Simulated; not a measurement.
What PBE and CCSD(T) cost for CTi

CTi has 2 atoms, and is taken here with a charge of +1 and with spin multiplicity 6, which need not be its ground state. A run at the CCSD(T)/def2-QZVPP level (150 basis functions) finished in 18 s, on one NVIDIA H100 GPU and 2 threads of an AMD EPYC 7R13 (Zen 3). Every run below took under a minute.

Neighbour distances: Ti–C 1.81 Å. Single points, run with an electronic-structure code. Settings: unrestricted.

Method    Basis                       Energy (hartree)  Correlation energy (hartree)  Wall time  Hardware                                            Notes
BLYP      def2-QZVPP (150 functions)  −887.08488        –                             17 s       1 × NVIDIA H100 + 2 threads, AMD EPYC 7R13 (Zen 3)
PBE       def2-QZVPP (150 functions)  −886.79163        –                             10 s       1 × NVIDIA H100 + 2 threads, AMD EPYC 7R13 (Zen 3)
B97M-V    def2-QZVPP (150 functions)  −886.86240        –                             8.0 s      1 × NVIDIA H100 + 2 threads, AMD EPYC 7R13 (Zen 3)
r²SCAN    def2-QZVPP (150 functions)  −887.02217        –                             11 s       1 × NVIDIA H100 + 2 threads, AMD EPYC 7R13 (Zen 3)
HF        def2-QZVPP (150 functions)  −885.92279        –                             17 s       1 thread, AMD EPYC 7R13 (Zen 3)
B3LYP     def2-QZVPP (150 functions)  −887.08059        –                             2.8 s      1 × NVIDIA H100 + 2 threads, AMD EPYC 7R13 (Zen 3)
PBE0      def2-QZVPP (150 functions)  −886.82114        –                             3.2 s      1 × NVIDIA H100 + 2 threads, AMD EPYC 7R13 (Zen 3)
ωB97M-V   def2-QZVPP (150 functions)  −886.99632        –                             6.5 s      1 × NVIDIA H100 + 2 threads, AMD EPYC 7R13 (Zen 3)
B2PLYP    def2-QZVPP (150 functions)  −886.78204        –                             2.5 s      1 × NVIDIA H100 + 2 threads, AMD EPYC 7R13 (Zen 3)  10 frozen orbitals
MP2       def2-SVP (45 functions)     −885.83566        −0.08837                      0.27 s     1 thread, Arm Neoverse V2                           10 frozen orbitals; no search from other starts
RPA@PBE   def2-SVP (45 functions)     −885.95240        −0.25108                      15 s       1 thread, Arm Neoverse V2                           10 frozen orbitals
CCSD(T)   def2-QZVPP (150 functions)  −886.07726        −0.15445                      18 s       1 × NVIDIA H100 + 2 threads, AMD EPYC 7R13 (Zen 3)  10 frozen orbitals
CCSDT(Q)  def2-SVP (45 functions)     −885.86727        −0.11997                      42 s       1 thread, Arm Neoverse V2                           10 frozen orbitals; no search from other starts; also forces

No ratio to PBE/def2-QZVPP is drawn for the higher levels, because of different hardware or settings or searches for a lower state. The T1 diagnostic reaches 0.056, so coupled cluster is less dependable here than usual.

The CCSD(T)/def2-QZVPP run was launched with:
    dft run in.yaml --threads 2 --pin off --events-out ev --progress --plain --max-ram 23808MiB --backend cuda --devices 0, --max-vram 18GiB

Times are wall-clock times, each measured once on a shared host, where other jobs can slow it. Other jobs may have used the GPU too. The program was a development build of December 2026, and later builds may differ in speed. Unless noted, its times include a search for a lower state from other starts. Results belong to these settings; their convergence is not shown here.
